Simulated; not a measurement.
# What MP2 and CCSD(T) cost for CH2LiS2

CH2LiS2 has 6 atoms, and is taken here as neutral and with spin multiplicity 2. A run at the CCSD(T)/def2-SVP level (69 basis functions) needed 7.5 s, on 1 thread of an Arm Neoverse V1.

Neighbour distances include: C–S 1.72 to 1.81 Å, Li–S 2.22 to 2.37 Å, Li–C 2.17 Å, S–H 1.37 Å. Single points, computed with an electronic-structure code. Settings: unrestricted. Each one ran with 1 thread of an Arm Neoverse V1.

| Method | Basis | Energy (hartree) | Correlation energy (hartree) | Wall time | Notes |
| --- | --- | --- | --- | --- | --- |
| MP2 | def2-TZVPP (162 functions) | −842.13212 | −0.54433 | 6.6 s | 11 frozen orbitals |
| CCSD(T) | def2-SVP (69 functions) | −841.70474 | −0.44498 | 7.5 s | 11 frozen orbitals |

No ratio is drawn from the two times, since the runs differ in settings.

The CCSD(T)/def2-SVP run was launched with `dft run input.yaml --threads 1 --pin off --max-ram 2610MiB --events-out events.jsonl --progress --plain --runs-dir runs`.

Each time is the wall time of a single run on a host shared with other jobs, which makes it rough. The program was a development build of December 2026, and later builds may differ in speed. Unless noted, its times include a search for a lower state from other starts. Results belong to these settings; their convergence is not shown here.
